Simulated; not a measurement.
# The cost of calculations on AlBSiH3Cl

AlBSiH3Cl has 7 atoms, and is taken here as neutral and with spin multiplicity 1. A run at the CCSD(T)/def2-TZVPP level (199 basis functions) needed 59 s, on 2 threads of an Arm Neoverse V1. Every run below took under a minute.

Neighbour distances include: Al–Si 2.89 Å, B–Si 1.81 Å, Al–B 2.32 Å, Cl–H 1.28 Å. No bond of normal length joins AlBSiH2 and HCl, which come within 3.08 Å. Single points, computed with an electronic-structure code. Settings: def2-TZVPP (199 functions). Hardware for each run: 2 threads of an Arm Neoverse V1.
- PBE-D4: 3.0 s; energy −1018.21835 hartree
- r²SCAN-D4: 7.0 s; energy −1018.61409 hartree
- B3LYP-D4: 3.9 s; energy −1018.79680 hartree
- PBE0-D4: 4.4 s; energy −1018.30328 hartree, HOMO–LUMO gap 3.47 eV
- ωB97M-V: 15 s; energy −1018.64776 hartree
- CCSD(T) (16 frozen orbitals): 59 s; energy −1017.27783 hartree, correlation energy −0.57323 hartree

On like hardware and at like settings, r²SCAN-D4 took about 2.3 times as long as PBE-D4, ωB97M-V about 5.0 times and CCSD(T) about 19 times.

The CCSD(T) run was launched with `dft run in.yaml --threads 2 --pin off --events-out ev --progress --plain --max-ram 4352MiB`.

Each time is the wall time of a single run on a host shared with other jobs, which makes it rough. The times of the program are those of a development build of December 2026. Unless noted, its times include a search for a lower state from other starts. The results hold for the settings shown, and need not be converged.
